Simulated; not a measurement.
C5H9F2N at 2 levels of theory: results, times and hardware

C5H9F2N (SMILES CC1(C(F)F)CCN1) has 17 atoms, and is taken here as neutral and with spin multiplicity 1. A run at the r²SCAN-D4/def2-SVP level (157 basis functions) took 2.2 s, on 4 threads of an Arm Neoverse V1.

Neighbour distances include: C–F 1.35 to 1.36 Å, C–N 1.47 Å, C–C 1.52 to 1.54 Å, N–H 1.01 Å. Single points, run with an electronic-structure code. Each run used 4 threads of an Arm Neoverse V1.

Method     Basis                     Energy (hartree)  Wall time  Notes
r²SCAN-D4  def2-SVP (157 functions)  −449.78626        2.2 s      no search from other starts
HF         STO-3G (49 functions)     −442.07706        0.24 s

No ratio is drawn from the two times, since the runs differ in settings.

The r²SCAN-D4/def2-SVP run was launched with:
    dft run input.yaml --threads 4 --pin off --max-ram 7830MiB --events-out events.jsonl --progress --plain --runs-dir runs

Each time is the wall time of a single run on a shared host, where other jobs can slow it. The program was a development build of December 2026, and later builds may differ in speed. Unless noted, its times include a search for a lower state from other starts. Results belong to these settings; their convergence is not shown here.
